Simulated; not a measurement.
What HF and r²SCAN cost for C6H9FO

C6H9FO (SMILES C=CCC1(F)CCO1) has 17 atoms, and is taken here as neutral and with spin multiplicity 1. A run at the r²SCAN-D4/def2-SVP level (157 basis functions) took 2.1 s, on 4 threads of an Arm Neoverse V1. Every run below took under ten seconds.

Neighbour distances: C–F 1.38 Å, C–O 1.41 to 1.44 Å, C–C 1.32 to 1.53 Å, C–H 1.08 to 1.09 Å. Single points, run with an electronic-structure code. Hardware for each run: 4 threads of an Arm Neoverse V1.

Method     Basis                     Energy (hartree)  Wall time  Notes
r²SCAN-D4  def2-SVP (157 functions)  −408.54247        2.1 s      no search from other starts
HF         STO-3G (49 functions)     −401.51383        0.22 s

No cost ratio is given, since the runs differ in settings.

The r²SCAN-D4/def2-SVP run was launched with:
    dft run input.yaml --threads 4 --pin off --max-ram 7830MiB --events-out events.jsonl --progress --plain --runs-dir runs

Each time is the wall time of a single run on a host shared with other jobs, which makes it rough. The times of the program are those of a development build of December 2026. Unless noted, its times include a search for a lower state from other starts. Results belong to these settings; their convergence is not shown here.
